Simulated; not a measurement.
# How long does HSE06 take for La2O3?

The system is a periodic cell of composition La2O3. A run at the HSE06 level (90 atoms, 1×1×1 k mesh) finished in 2.7 min, on 8 threads of an AMD EPYC 9R45 (Zen 5). Every run below took under five minutes.

Cell: 90 atoms, space group P-3m1, edges of 11.822, 11.822 and 12.376 Å, angles of 90°, 90° and 120°, 16.64 Å³ per atom. Single points with forces and stress, computed with an electronic-structure code. Settings: no spin polarisation.
- PBE (plane waves to 420 eV with PAW (an earlier set); 1×1×1 shifted mesh): 4.4 s on 8 threads of an AMD EPYC 9R45 (Zen 5); gap 3.95 eV, pressure 0.0 GPa, largest force 0.013 eV/Å
- r²SCAN (plane waves to 500 eV with PAW (an earlier set); 1×1×1 mesh): 6.1 s on 8 threads of an AMD EPYC 9R45 (Zen 5); gap 4.29 eV, pressure −1.4 GPa, largest force 0.017 eV/Å
- HSE06 (plane waves to 420 eV with PAW (an earlier set); 1×1×1 mesh): 2.7 min on 8 threads of an AMD EPYC 9R45 (Zen 5); gap 5.35 eV, pressure −2.5 GPa, largest force 0.175 eV/Å
- HSE06 (plane waves to 420 eV with PAW (an earlier set); 1×1×1 mesh): 91 s on one NVIDIA H100 GPU and 4 threads of an AMD EPYC 7R13 (Zen 3); gap 5.35 eV, pressure −2.5 GPa, largest force 0.175 eV/Å

No ratio to PBE is drawn for r²SCAN, HSE06 (CPU) or HSE06 (GPU), since the runs differ in hardware or settings.

The HSE06 (CPU) run was launched with `dft run input.yaml --threads 8 --pin off --max-ram 19783MiB --backend cpu --events-out ev --progress --plain --runs-dir out`.

Times are wall-clock times, each measured once on a shared host, where other jobs can slow it. Other jobs may have used the GPU too. The times of the program are those of a development build of December 2026. Gaps are read on the k mesh, which can miss the band edges. Results belong to these settings; their convergence is not shown here.
